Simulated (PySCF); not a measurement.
# C5H11 at 3 levels of theory: results, times and hardware

C5H11 (SMILES CC[CH]CC) has 16 atoms, and is taken here as neutral and with spin multiplicity 2. A run at the PBE0-D3(BJ)/def2-TZVP level (221 basis functions) needed 29 s in PySCF, on 1 thread of an Arm Neoverse N1. Every run below took under five minutes.

Neighbour distances: C–C 1.49 to 1.52 Å, C–H 1.10 to 1.11 Å. Single points, run with PySCF 2.14.0 (with in-house routines). Settings: def2-TZVP (221 functions); unrestricted; density fitting. Each one ran with 1 thread of an Arm Neoverse N1.
- BLYP-D3(BJ): 39 s; energy −197.06691 hartree, dipole 0.30 D
- M06-2X: 73 s; energy −197.05945 hartree, dipole 0.29 D
- PBE0-D3(BJ): 29 s; energy −196.93128 hartree, dipole 0.28 D

At the same numerical settings on the same kind of machine, PBE0-D3(BJ) took about 0.74 times as long as BLYP-D3(BJ). A ratio under one can come from fewer iterations or a quieter host. No ratio to BLYP-D3(BJ) is drawn for M06-2X, since the runs differ in settings.

Times are wall-clock times, each measured once on a host shared with other jobs, which makes it rough. Results belong to these settings; their convergence is not shown here.
